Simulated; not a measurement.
Timings for BSiPNH7: BLYP, CCSD(T) and more

BSiPNH7 (SMILES BP(N)[SiH3]) has 11 atoms, and is taken here as neutral and with spin multiplicity 1. A run at the CCSD(T)/def2-TZVPP level (244 basis functions) finished in 11 min, on 2 threads of an Arm Neoverse V1.

Neighbour distances include: Si–P 2.24 Å, P–N 1.70 Å, B–P 1.82 Å, Si–H 1.48 to 1.49 Å. Single points, computed with an electronic-structure code. Each one ran with 2 threads of an Arm Neoverse V1.

Method     Basis                       Energy (hartree)  Correlation energy (hartree)  HOMO–LUMO gap (eV)  Dipole (D)  Wall time  Notes
BLYP-D4    def2-TZVPP (244 functions)  −714.66805        –                             3.40                –           3.4 s
revPBE-D4  def2-TZVPP (244 functions)  −714.57302        –                             3.45                –           3.3 s
B97M-V     def2-TZVPP (244 functions)  −714.53972        –                             3.87                –           17 s
r²SCAN-D4  def2-TZVPP (244 functions)  −714.59552        –                             3.85                2.20        7.5 s      also forces
BHLYP-D4   def2-TZVPP (244 functions)  −714.65953        –                             7.09                –           4.7 s
HSE06-D4   def2-TZVPP (244 functions)  −714.32937        –                             4.52                –           5.0 s
PBE0-D4    def2-TZVPP (244 functions)  −714.34876        –                             5.29                –           4.8 s
B2PLYP     def2-TZVPP (244 functions)  −714.37468        –                             –                   –           9.0 s      12 frozen orbitals
MP2        def2-QZVPP (464 functions)  −713.59063        −0.64421                      –                   –           36 s       12 frozen orbitals
RPA@PBE    def2-TZVPP (244 functions)  −713.94961        −1.08198                      –                   –           8.5 s      12 frozen orbitals
CCSD(T)    def2-TZVPP (244 functions)  −713.60785        −0.68449                      –                   –           11 min     12 frozen orbitals

With matching settings and hardware, B2PLYP/def2-TZVPP took about 2.7 times as long as BLYP-D4/def2-TZVPP, RPA@PBE/def2-TZVPP about 2.5 times and CCSD(T)/def2-TZVPP about 190 times. No ratio to BLYP-D4/def2-TZVPP is drawn for r²SCAN-D4/def2-TZVPP or MP2/def2-QZVPP, since the runs differ in settings.

Neighbour distances at the start include: Si–P 2.26 Å, P–N 1.73 Å, B–P 1.83 Å, Si–H 1.50 to 1.51 Å. Geometry optimisations, run with an electronic-structure code.

Method     Basis                      Energy (hartree)  Dipole (D)  Wall time  Hardware
r²SCAN-D4  def2-SVP (99 functions)    −714.27414        2.28        65 s       1 thread, Arm Neoverse V2
PBE0-D4    def2-TZVP (178 functions)  −714.34607        2.18        62 s       2 threads, Arm Neoverse V1

No cost ratio is given, since the runs differ in hardware and settings.

The CCSD(T)/def2-TZVPP run was launched with:
    dft run in.yaml --threads 2 --pin off --events-out ev --progress --plain --max-ram 4352MiB

Each time is the wall time of a single run on a shared host, where other jobs can slow it. The program was a development build of December 2026, and later builds may differ in speed. Unless noted, its times include a search for a lower state from other starts. Results belong to these settings; their convergence is not shown here.
